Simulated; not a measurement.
C10H26GeN2 at 3 levels of theory: results, times and hardware

C10H26GeN2 has 39 atoms, and is taken here as neutral and with spin multiplicity 3, which need not be its ground state. A run at the PBE0-D4/def2-TZVP level (576 basis functions) finished in 18 s, on one NVIDIA H100 GPU and 2 threads of an AMD EPYC 7R13 (Zen 3). Every run below took under a minute.

Neighbour distances include: Ge–N 1.86 Å, Ge–C 1.97 Å, C–N 1.45 Å, C–C 1.53 to 1.54 Å. Single points, run with an electronic-structure code. Settings: def2-TZVP (576 functions); unrestricted; no search from other starts; density fitting. Each one ran with one NVIDIA H100 GPU and 2 threads of an AMD EPYC 7R13 (Zen 3).

Method     Energy (hartree)  Wall time  Notes
PBE-D4     −2582.27889       11 s       started from an earlier run
r²SCAN-D4  −2582.93497       17 s       started from an earlier run
PBE0-D4    −2582.38534       18 s

No ratio to PBE-D4 is drawn for r²SCAN-D4 or PBE0-D4, because of different settings or a start from an earlier run.

The PBE0-D4 run was launched with:
    dft run in.yaml --threads 2 --pin off --events-out ev --progress --plain --max-ram 22528MiB --backend cuda --devices 0, --max-vram 18GiB

Times are wall-clock times, each measured once on a host shared with other jobs, which makes it rough. Other jobs may have used the GPU too. The times of the program are those of a development build of December 2026. Results belong to these settings; their convergence is not shown here.
